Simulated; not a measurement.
B3N4: results and run times by method

B3N4 has 7 atoms, and is taken here with a charge of −1 and with spin multiplicity 3, which need not be its ground state. A run at the PBE0-D4/def2-TZVPD level (259 basis functions) needed 7.0 s, on 4 threads of an AMD EPYC 7B13 (Zen 3).

Neighbour distances: N–N 1.39 Å, B–N 1.34 to 1.37 Å, B–B 1.93 to 2.02 Å. Single points, run with an electronic-structure code. Settings: def2-TZVPD (259 functions); unrestricted; no search from other starts. Hardware for each run: 4 threads of an AMD EPYC 7B13 (Zen 3).

Method     Energy (hartree)  Wall time  Notes
PBE-D4     −293.31865        4.5 s      started from an earlier run
r²SCAN-D4  −293.50399        7.5 s      started from an earlier run
PBE0-D4    −293.31100        7.0 s

No ratio to PBE-D4 is drawn for r²SCAN-D4 or PBE0-D4, because of different settings or a start from an earlier run. The highest filled level lies above zero in at least one run, where the extra charge is then held only by the finite basis.

The PBE0-D4 run was launched with:
    dft run in.yaml --threads 4 --pin off --events-out ev --progress --plain --max-ram 4787MiB

Times are wall-clock times, each measured once on a host shared with other jobs, which makes it rough. The times of the program are those of a development build of December 2026. Results belong to these settings; their convergence is not shown here.
